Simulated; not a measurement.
# What PBEsol and HSE06 cost for GaAl3P4

The system is a periodic cell of composition GaAl3P4. A run at the HSE06 level (64 atoms, 1×1×1 shifted k mesh) needed 4.2 min, on 7 threads of an Arm Neoverse V2. Every run below took under five minutes.

Cell: 64 atoms, space group P1, edges of 10.927 Å, angles of 90°, 20.38 Å³ per atom. Single point with forces, populations and analysis of states, computed with an electronic-structure code. Settings: plane waves to 420 eV with PAW; a 1×1×1 shifted k mesh; no spin polarisation; symmetry off. HSE06 took 4.2 min on 7 threads of an Arm Neoverse V2. Result: gap 2.90 eV, largest force 0.088 eV/Å.

Starting cell: 64 atoms, space group P1, edges of 10.924 Å, angles of 90°, 20.37 Å³ per atom. Relaxation of the atoms and part of the cell, computed with an electronic-structure code. Further output: populations. Settings: plane waves to 420 eV with PAW; a 1×1×1 shifted k mesh; no spin polarisation; symmetry off. PBEsol took 53 s on 7 threads of an Arm Neoverse V2. Result: relaxed volume 20.38 Å³/atom, gap 2.03 eV.

The HSE06 run was launched with `dft run in.yaml --threads 7 --pin off --max-ram 13300MiB --runs-dir r --events-out ev --progress --plain`.

Each time is the wall time of a single run on a shared host, where other jobs can slow it. The times of the program are those of a development build of December 2026. Gaps are read on the k mesh, which can miss the band edges. Results belong to these settings; their convergence is not shown here.
